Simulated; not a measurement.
# Timings for Na2O: PBE, PBE0 and more

Na2O has 3 atoms, and is taken here as neutral and with spin multiplicity 1. A run at the PBE0-D4/def2-TZVP level (95 basis functions) took 0.60 s, on 4 threads of an Arm Neoverse V1. Every run below took under ten seconds.

Neighbour distances: Na–O 2.13 Å. Single points, run with an electronic-structure code. Settings: def2-TZVP (95 functions). Hardware for each run: 4 threads of an Arm Neoverse V1.
- PBE-D4 (no search from other starts; started from an earlier run): 0.55 s; energy −399.51796 hartree, HOMO–LUMO gap 0.64 eV
- r²SCAN-D4 (no search from other starts; started from an earlier run): 1.3 s; energy −399.72059 hartree, HOMO–LUMO gap 1.03 eV
- PBE0-D4: 0.60 s; energy −399.52655 hartree, HOMO–LUMO gap 2.12 eV

No ratio to PBE-D4 is drawn for r²SCAN-D4 or PBE0-D4, because of different settings or a start from an earlier run.

The PBE0-D4 run was launched with `dft run in.yaml --threads 4 --pin off --events-out ev --progress --plain --max-ram 3916MiB`.

Each time is the wall time of a single run on a host shared with other jobs, which makes it rough. The times of the program are those of a development build of December 2026. Unless noted, its times include a search for a lower state from other starts. Results belong to these settings; their convergence is not shown here.
